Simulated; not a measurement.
BNH6O3: results and run times by method

BNH6O3 has 11 atoms, and is taken here as neutral and with spin multiplicity 1. A run at the CCSD(T)/def2-TZVPP level (239 basis functions) finished in 2.9 min, on 4 threads of an Arm Neoverse V1. Every run below took under five minutes.

Neighbour distances: B–O 1.43 Å, B–N 1.72 Å, O–H 0.96 Å, N–H 1.01 Å. The geometry need not be a minimum. Single points, run with an electronic-structure code. Each run used 4 threads of an Arm Neoverse V1.

Method     Basis                       Energy (hartree)  Correlation energy (hartree)  HOMO–LUMO gap (eV)  Wall time  Notes
BLYP-D4    def2-TZVPP (239 functions)  −309.12948        –                             –                   1.8 s
PBE-D4     def2-TZVPP (239 functions)  −308.84568        –                             –                   1.8 s
B97M-V     def2-TZVPP (239 functions)  −309.12142        –                             –                   7.5 s
r²SCAN-D4  def2-TZVPP (239 functions)  −309.03618        –                             –                   3.3 s
HF         STO-3G (31 functions)       −303.24065        –                             –                   0.10 s
B3LYP-D4   def2-TZVPP (239 functions)  −309.21016        –                             –                   2.2 s
PBE0-D4    def2-TZVPP (239 functions)  −308.85675        –                             8.14                2.4 s
ωB97M-V    def2-TZVPP (239 functions)  −309.09007        –                             –                   7.5 s
B2PLYP     def2-TZVPP (239 functions)  −308.97987        –                             –                   4.6 s      5 frozen orbitals
MP2        def2-QZVPP (465 functions)  −308.68321        −1.14671                      –                   21 s       5 frozen orbitals
RPA@PBE    def2-TZVPP (239 functions)  −309.10938        −1.64025                      –                   5.5 s      5 frozen orbitals
CCSD(T)    def2-TZVPP (239 functions)  −308.64336        −1.12135                      –                   2.9 min    5 frozen orbitals

At the same numerical settings on the same kind of machine, B2PLYP/def2-TZVPP took about 2.6 times as long as PBE-D4/def2-TZVPP, RPA@PBE/def2-TZVPP about 3.1 times and CCSD(T)/def2-TZVPP about 98 times. No ratio to PBE-D4/def2-TZVPP is drawn for MP2/def2-QZVPP, since the runs differ in settings.

The CCSD(T)/def2-TZVPP run was launched with:
    dft run in.yaml --threads 4 --pin off --events-out ev --progress --plain --max-ram 9574MiB

Times are wall-clock times, each measured once on a host shared with other jobs, which makes it rough. The program was a development build of December 2026, and later builds may differ in speed. Unless noted, its times include a search for a lower state from other starts. Results belong to these settings; their convergence is not shown here.
